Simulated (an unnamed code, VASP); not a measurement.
# How long does HSE06 take for TiC63?

The system is a supercell of composition TiC63 with a charge of −1 per cell. A run at the HSE06 level (64 atoms, 1×1×1 shifted k mesh) took 2.6 min in the unnamed code, on 7 threads of an Arm Neoverse V2.

Cell: 64 atoms, edges of 7.108 Å, angles of 90°, 5.61 Å³ per atom. Single points with forces, populations and analysis of states, computed with the unnamed code. Settings: a 1×1×1 shifted k mesh; spin-polarised; symmetry off. Each run used 7 threads of an Arm Neoverse V2.

| Method | Basis | Gap (eV) | Largest force (eV/Å) | Net moment (μB) | Wall time |
| --- | --- | --- | --- | --- | --- |
| r²SCAN | PAW, 500 eV | 0.61 | 0.203 | 1.00 | 37 s |
| HSE06 | PAW, 420 eV | – | 0.233 | – | 2.6 min |

No ratio is drawn from the two times, since the runs differ in settings. At one k point in this cell, the results of HSE06 may be off.

The cell is the same as above. Single point with forces, stress and populations, computed with VASP 6.6.1. Settings: plane waves to 520 eV with PAW (C, Ti_sv); a 1×1×1 shifted k mesh; spin-polarised; symmetry off. PBEsol result: no gap, largest force 0.616 eV/Å, net moment 1.00 μB.

The forces show that the atoms are well away from equilibrium.

The HSE06 run was launched with `dft run in.yaml --threads 7 --pin off --max-ram 26600MiB --runs-dir r --events-out ev --progress --plain`.

Each time is the wall time of a single run on a shared host, where other jobs can slow it. The unnamed code was a development build of December 2026, and later builds may differ in speed. With spin, its times can include a search for a lower state. Gaps lie between the cell's highest filled and lowest empty level on the k mesh. The 1×1×1 mesh is coarse, and a denser one would cost more. Results belong to these settings; their convergence is not shown here.
